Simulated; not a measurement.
# Timings for C3H8GeOS: r²SCAN, CCSD(T) and more

C3H8GeOS (SMILES CC(=O)[CH2][GeH2][SH]) has 14 atoms, and is taken here as neutral and with spin multiplicity 1. A run at the CCSD(T)/def2-SVP level (146 basis functions) took 35 s, on 4 threads of an Arm Neoverse V1. Every run below took under a minute.

Neighbour distances include: Ge–S 2.22 Å, Ge–C 1.98 Å, C–O 1.21 Å, C–C 1.50 to 1.51 Å. Single points, computed with an electronic-structure code. Each one ran with 4 threads of an Arm Neoverse V1.

| Method | Basis | Energy (hartree) | Correlation energy (hartree) | Wall time | Notes |
| --- | --- | --- | --- | --- | --- |
| MP2 | def2-TZVPP (326 functions) | −2667.31406 | −1.17292 | 9.9 s | 18 frozen orbitals |
| CCSD(T) | def2-SVP (146 functions) | −2666.56255 | −1.04582 | 35 s | 18 frozen orbitals |

No ratio is drawn from the two times, since the runs differ in settings.

Another geometry was used too. Neighbour distances include: Ge–S 2.19 Å, Ge–C 2.01 Å, C–O 1.21 Å, C–C 1.49 to 1.50 Å. Single point, run with an electronic-structure code. Settings: def2-SVP (146 functions); no search from other starts. r²SCAN-D4 took 2.3 s on 4 threads of an Arm Neoverse V1. Result: energy −2668.90912 hartree.

The CCSD(T)/def2-SVP run was launched with `dft run input.yaml --threads 4 --pin off --max-ram 7830MiB --events-out events.jsonl --progress --plain --runs-dir runs`.

Times are wall-clock times, each measured once on a shared host, where other jobs can slow it. The program was a development build of December 2026, and later builds may differ in speed. Unless noted, its times include a search for a lower state from other starts. Results belong to these settings; their convergence is not shown here.
